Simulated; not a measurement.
# ScGa2N3 at 2 levels of theory: results, times and hardware

The system is a crystal of composition ScGa2N3. A run at the r²SCAN level (6 atoms, 12×12×4 k mesh) needed 43 s, on 1 thread of an AMD EPYC 7R43 (Zen 3). Every run below took under five minutes.

Cell: 6 atoms, space group P3m1, edges of 3.295, 3.295 and 8.113 Å, angles of 90°, 90° and 120°, 12.72 Å³ per atom. Single points with forces and stress, run with an electronic-structure code. Settings: a 12×12×4 k mesh; no spin polarisation. Each run used 1 thread of an AMD EPYC 7R43 (Zen 3).
- PBE (plane waves to 420 eV with PAW; also bands on a path, DOS, Bader charges, populations and fields on a grid): 3.0 min; gap 1.88 eV, pressure 0.0 GPa, largest force 0.001 eV/Å
- r²SCAN (plane waves to 500 eV with PAW): 43 s; gap 2.26 eV, pressure −4.3 GPa, largest force 0.166 eV/Å

No ratio is drawn from the two times, since the runs differ in settings.

The r²SCAN run was launched with `dft run input.yaml --threads 1 --pin off --max-ram 2560MiB --backend cpu --events-out ev --progress --plain --runs-dir out`.

Times are wall-clock times, each measured once on a host shared with other jobs, which makes it rough. The times of the program are those of a development build of December 2026. Gaps are read on the k mesh, which can miss the band edges. The results hold for the settings shown, and need not be converged.
